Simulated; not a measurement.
# What PBE and PBE0 cost for Zr4H14O15

Zr4H14O15 has 33 atoms, and is taken here as neutral and with spin multiplicity 3, which need not be its ground state. A run at the PBE0-D4/def2-TZVP level (709 basis functions) finished in 47 s, on one NVIDIA H100 GPU and 2 threads of an AMD EPYC 7R13 (Zen 3).

Neighbour distances: Zr–Zr 3.41 to 4.15 Å, Zr–O 1.93 to 2.74 Å, O–H 0.97 to 0.99 Å. Single points, computed with an electronic-structure code. Settings: def2-TZVP (709 functions); unrestricted; no search from other starts; density fitting; core potential. Hardware for each run: one NVIDIA H100 GPU and 2 threads of an AMD EPYC 7R13 (Zen 3).

| Method | Energy (hartree) | Wall time | Notes |
| --- | --- | --- | --- |
| PBE-D4 | −1325.40183 | 42 s | started from an earlier run |
| PBE0-D4 | −1325.21737 | 47 s |  |

No ratio is drawn from the two times, since the runs differ in settings.

The PBE0-D4 run was launched with `dft run in.yaml --threads 2 --pin off --events-out ev --progress --plain --max-ram 32768MiB --backend cuda --devices 0, --max-vram 18GiB`.

Each time is the wall time of a single run on a shared host, where other jobs can slow it. Other jobs may have used the GPU too. The program was a development build of December 2026, and later builds may differ in speed. The results hold for the settings shown, and need not be converged.
